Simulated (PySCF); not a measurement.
The cost of calculations on C4H7OP

C4H7OP (SMILES CC1=CP1(C)=O) has 13 atoms, and is taken here as neutral and with spin multiplicity 1. An NMR calculation at the PBE0/pcSseg-1 level (144 basis functions) needed 16 s in PySCF, on 1 thread of an Arm Neoverse V1. Every run below took under a minute.

Neighbour distances: P–O 1.47 Å, C–P 1.80 to 1.82 Å, C–C 1.35 to 1.47 Å, C–H 1.07 to 1.09 Å. NMR calculations, computed with PySCF 2.14.0 (with in-house routines). Settings: density fitting. Hardware for each run: 1 thread of an Arm Neoverse V1.

Method    Basis                      Mean C shielding (ppm)  Mean H shielding (ppm)  HOMO–LUMO gap (eV)  Wall time  Notes
PBE0      pcSseg-1 (144 functions)   88.7                    28.64                   6.74                16 s       also field gradients
mPW1PW91  def2-SVPD (183 functions)  103.0                   28.82                   6.71                18 s

No cost ratio is given, since the runs differ in settings.

Times are wall-clock times, each measured once on a shared host, where other jobs can slow it. The results hold for the settings shown, and need not be converged.
